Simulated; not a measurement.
LiCuSi2H4 at 2 levels of theory: results, times and hardware

LiCuSi2H4 has 8 atoms, and is taken here as neutral and with spin multiplicity 1. A run at the r²SCAN-D4/def2-SVP level (96 basis functions) needed 4.5 s, on 2 threads of an Arm Neoverse V2. Every run below took under ten seconds.

Neighbour distances include: Cu–Si 2.23 to 2.28 Å, Li–Cu 2.30 Å, Li–Si 2.56 Å, Si–H 1.47 to 1.49 Å. Single points, computed with an electronic-structure code. Each run used 2 threads of an Arm Neoverse V2.

Method     Basis                    Energy (hartree)  Wall time  Notes
r²SCAN-D4  def2-SVP (96 functions)  −2228.75520       4.5 s      no search from other starts
HF         STO-3G (45 functions)    −2201.05833       1.4 s

No cost ratio is given, since the runs differ in settings.

The r²SCAN-D4/def2-SVP run was launched with:
    dft run input.yaml --threads 2 --pin off --max-ram 4350MiB --events-out events.jsonl --progress --plain --runs-dir runs

Each time is the wall time of a single run on a host shared with other jobs, which makes it rough. The times of the program are those of a development build of December 2026. Unless noted, its times include a search for a lower state from other starts. Results belong to these settings; their convergence is not shown here.
